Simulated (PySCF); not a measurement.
# Timings for C3H11NOSi3: KT3 and PBE0

C3H11NOSi3 (SMILES C[SiH]([SiH3])O[SiH](C)C#N) has 19 atoms, and is taken here as neutral and with spin multiplicity 1. An NMR calculation at the PBE0/def2-SVP level (179 basis functions) took 62 s in PySCF, on 1 thread of an AMD EPYC.

Neighbour distances include: Si–Si 2.34 Å, Si–O 1.65 to 1.68 Å, Si–C 1.86 to 1.92 Å, C–N 1.16 Å. NMR calculation, run with PySCF 2.14.0 (with in-house routines). Settings: def2-SVP (179 functions); density fitting. PBE0 took 62 s on 1 thread of an AMD EPYC. Result: mean C shielding 153.9 ppm, mean H shielding 29.56 ppm, HOMO–LUMO gap 7.53 eV.

Another geometry was used too. Neighbour distances include: Si–Si 2.31 Å, Si–O 1.61 to 1.65 Å, Si–C 1.88 to 1.90 Å, C–N 1.15 Å. NMR calculation, computed with PySCF 2.14.0 (with in-house routines). Settings: 6-31G* (146 functions); density fitting. KT3 took 1.7 min on 1 thread of an AMD EPYC. Result: mean C shielding 156.9 ppm, mean H shielding 30.31 ppm, HOMO–LUMO gap 5.55 eV.

Times are wall-clock times, each measured once on a shared host, where other jobs can slow it. The results hold for the settings shown, and need not be converged.
